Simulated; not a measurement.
# Timings for AlNSO: HF and r²SCAN

AlNSO (SMILES [O]1[N]2->[Al]1[S]=2) has 4 atoms, and is taken here as neutral and with spin multiplicity 3, which need not be its ground state. A run at the r²SCAN-D4/def2-SVP level (64 basis functions) needed 3.6 s, on 1 thread of an Arm Neoverse V2.

Neighbour distances include: Al–S 2.34 Å, N–S 1.62 Å, Al–O 1.71 Å, Al–N 2.35 Å. Single points, computed with an electronic-structure code. Settings: unrestricted. Hardware for each run: 1 thread of an Arm Neoverse V2.

| Method | Basis | Energy (hartree) | Wall time | Notes |
| --- | --- | --- | --- | --- |
| r²SCAN-D4 | def2-SVP (64 functions) | −770.09889 | 3.6 s | no search from other starts |
| HF | STO-3G (28 functions) | −759.72102 | 0.24 s |  |

No cost ratio is given, since the runs differ in settings.

The r²SCAN-D4/def2-SVP run was launched with `dft run input.yaml --threads 1 --pin off --max-ram 2610MiB --events-out events.jsonl --progress --plain --runs-dir runs`.

Times are wall-clock times, each measured once on a shared host, where other jobs can slow it. The program was a development build of December 2026, and later builds may differ in speed. Unless noted, its times include a search for a lower state from other starts. The results hold for the settings shown, and need not be converged.
